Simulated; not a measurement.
C2H3SbSi: results and run times by method

C2H3SbSi (SMILES [CH2]1[C]2=[Si]=[SbH]12) has 7 atoms, and is taken here as neutral and with spin multiplicity 1. A run at the r²SCAN-D4/def2-SVP level (87 basis functions) needed 2.6 s, on 1 thread of an Intel Xeon Platinum 8259CL (Cascade Lake).

Neighbour distances include: Si–Sb 2.78 Å, C–Sb 2.25 to 2.35 Å, Si–C 1.76 Å, C–C 1.39 Å. Single points, computed with an electronic-structure code. Each one ran with 1 thread of an Intel Xeon Platinum 8259CL (Cascade Lake).

Method     Basis                    Energy (hartree)  HOMO–LUMO gap (eV)  Wall time  Notes
r²SCAN-D4  def2-SVP (87 functions)  −607.52980        3.29                2.6 s      no search from other starts; core potential
HF         STO-3G (49 functions)    −6613.37886       –                   0.95 s

No ratio is drawn from the two times, since the runs differ in settings.

The r²SCAN-D4/def2-SVP run was launched with:
    dft run input.yaml --threads 1 --pin off --max-ram 2610MiB --events-out events.jsonl --progress --plain --runs-dir runs

Each time is the wall time of a single run on a host shared with other jobs, which makes it rough. The times of the program are those of a development build of December 2026. Unless noted, its times include a search for a lower state from other starts. Results belong to these settings; their convergence is not shown here.
